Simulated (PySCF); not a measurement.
# Timings for C2H7BN2: CAM-B3LYP and PBE0

C2H7BN2 has 12 atoms, and is taken here as neutral and with spin multiplicity 1. An NMR calculation at the PBE0/pcSseg-1 level (120 basis functions) finished in 15 s in PySCF, on 1 thread of an Arm Neoverse N1.

Neighbour distances include: C–C 1.19 Å, B–N 1.35 Å, B–C 1.48 Å, N–H 0.99 to 1.20 Å. No bond of normal length joins C2H4BN and NH3, which come within 2.49 Å. TDDFT calculation with polarisability, computed with PySCF 2.14.0 (with in-house routines). Settings: def2-SVPD (156 functions); density fitting. CAM-B3LYP (5 singlets and 2 triplets) took 26 s on 1 thread of an Arm Neoverse N1. Result: lowest singlet excitation 5.28 eV, HOMO–LUMO gap 9.33 eV.

The geometry is the same as above. NMR calculation with field gradients, run with PySCF 2.14.0 (with in-house routines). Settings: pcSseg-1 (120 functions); density fitting. PBE0 took 15 s on 1 thread of an Arm Neoverse N1. Result: mean C shielding 85.9 ppm, mean H shielding 27.06 ppm, HOMO–LUMO gap 6.58 eV.

Each time is the wall time of a single run on a shared host, where other jobs can slow it. Results belong to these settings; their convergence is not shown here.
